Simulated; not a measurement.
Timings for Si2H7O3ClF2: PBE, CCSD(T) and more

Si2H7O3ClF2 has 15 atoms, and is taken here as neutral and with spin multiplicity 1. A run at the CCSD(T)/def2-TZVPP level (379 basis functions) finished in 31 s, on one NVIDIA H100 GPU and 4 threads of an AMD EPYC 7R13 (Zen 3).

Neighbour distances include: Si–Cl 2.22 Å, Si–F 1.59 to 1.65 Å, Si–O 1.68 to 1.72 Å, Si–H 1.48 to 1.49 Å. No bond of normal length joins Si2H4O2ClF2 and H3O, which come within 1.35 Å. The geometry comes from a search for a transition state. Single points, computed with an electronic-structure code.

Method     Basis                       Energy (hartree)  Correlation energy (hartree)  HOMO–LUMO gap (eV)  Wall time  Hardware                                            Notes
BLYP-D4    def2-TZVPP (379 functions)  −1469.21782       –                             –                   3.0 s      1 × NVIDIA H100 + 4 threads, AMD EPYC 7R13 (Zen 3)
PBE-D4     def2-TZVPP (379 functions)  −1468.35145       –                             –                   3.8 s      1 × NVIDIA H100 + 4 threads, AMD EPYC 7R13 (Zen 3)
B97M-V     def2-TZVPP (379 functions)  −1468.85303       –                             –                   4.2 s      1 × NVIDIA H100 + 4 threads, AMD EPYC 7R13 (Zen 3)
r²SCAN-D4  def2-TZVPP (379 functions)  −1469.00238       –                             –                   3.3 s      1 × NVIDIA H100 + 4 threads, AMD EPYC 7R13 (Zen 3)
HF         STO-3G (59 functions)       −1447.56567       –                             –                   0.30 s     4 threads, AMD EPYC 7R13 (Zen 3)
B3LYP-D4   def2-TZVPP (379 functions)  −1469.34371       –                             –                   4.2 s      1 × NVIDIA H100 + 4 threads, AMD EPYC 7R13 (Zen 3)
PBE0-D4    def2-TZVPP (379 functions)  −1468.44603       –                             7.88                2.9 s      1 × NVIDIA H100 + 4 threads, AMD EPYC 7R13 (Zen 3)
ωB97M-V    def2-TZVPP (379 functions)  −1469.08585       –                             –                   4.9 s      1 × NVIDIA H100 + 4 threads, AMD EPYC 7R13 (Zen 3)
PBE-QIDH   def2-TZVPP (379 functions)  −1468.14297       –                             –                   7.5 s      1 × NVIDIA H100 + 4 threads, AMD EPYC 7R13 (Zen 3)  20 frozen orbitals
MP2        def2-QZVPP (705 functions)  −1467.31701       −1.86396                      –                   9.5 s      1 × NVIDIA H100 + 4 threads, AMD EPYC 7R13 (Zen 3)  20 frozen orbitals
RPA@PBE    def2-TZVPP (379 functions)  −1467.95373       −2.66654                      –                   8.5 s      1 × NVIDIA H100 + 4 threads, AMD EPYC 7R13 (Zen 3)  20 frozen orbitals
CCSD(T)    def2-TZVPP (379 functions)  −1467.21500       −1.81391                      –                   31 s       1 × NVIDIA H100 + 4 threads, AMD EPYC 7R13 (Zen 3)  20 frozen orbitals

No ratio to PBE-D4/def2-TZVPP is drawn for the higher levels, because of different settings or a GPU on a shared host.

The CCSD(T)/def2-TZVPP run was launched with:
    dft run in.yaml --threads 4 --pin off --events-out ev --progress --plain --max-ram 66560MiB --backend cuda --devices 0, --max-vram 37GiB

Times are wall-clock times, each measured once on a host shared with other jobs, which makes it rough. Other jobs may have used the GPU too. The program was a development build of December 2026, and later builds may differ in speed. Unless noted, its times include a search for a lower state from other starts. Results belong to these settings; their convergence is not shown here.
